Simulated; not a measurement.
# The cost of calculations on Cu5H5

Cu5H5 has 10 atoms, and is taken here as neutral and with spin multiplicity 1. A run at the CCSD(T)/def2-SVP level (180 basis functions) finished in 86 s, on 4 threads of an Arm Neoverse V2, building on an earlier run. Every run below took under five minutes.

Neighbour distances: Cu–Cu 2.37 to 2.38 Å, Cu–H 1.61 to 1.62 Å. Single points, run with an electronic-structure code. Settings: no search from other starts. Each one ran with 4 threads of an Arm Neoverse V2.

| Method | Basis | Energy (hartree) | Correlation energy (hartree) | HOMO–LUMO gap (eV) | Dipole (D) | Wall time | Notes |
| --- | --- | --- | --- | --- | --- | --- | --- |
| PBE-D4 | def2-TZVP (255 functions) | −8204.57679 | – | 3.10 | – | 5.5 s | started from an earlier run |
| r²SCAN-D4 | def2-TZVP (255 functions) | −8205.72638 | – | 3.29 | – | 13 s | started from an earlier run |
| HF | def2-TZVP (255 functions) | −8197.59353 | – | 11.77 | – | 8.0 s | started from an earlier run |
| B3LYP-D4 | 6-31G (145 functions) | −8204.40550 | – | 3.87 | – | 5.5 s |  |
| HSE06-D4 | def2-TZVP (255 functions) | −8204.51964 | – | 4.60 | – | 11 s | started from an earlier run |
| PBE0-D4 | def2-TZVP (255 functions) | −8204.53686 | – | 5.36 | 0.04 | 15 s | started from an earlier run; also forces |
| MP2 | def2-TZVP (255 functions) | −8199.93643 | −2.34290 | – | – | 12 s | 45 frozen orbitals; started from an earlier run |
| RPA@PBE | def2-TZVP (255 functions) | −8200.24890 | −2.89841 | – | – | 20 s | 45 frozen orbitals; started from an earlier run |
| CCSD(T) | def2-SVP (180 functions) | −8198.08409 | −1.63112 | – | – | 86 s | 45 frozen orbitals; started from an earlier run |

No ratio to PBE-D4/def2-TZVP is drawn for the higher levels, because of different settings or a start from an earlier run.

The CCSD(T)/def2-SVP run was launched with `dft run in.yaml --threads 4 --pin off --events-out ev --progress --plain --max-ram 4787MiB`.

Each time is the wall time of a single run on a host shared with other jobs, which makes it rough. The program was a development build of December 2026, and later builds may differ in speed. The results hold for the settings shown, and need not be converged.
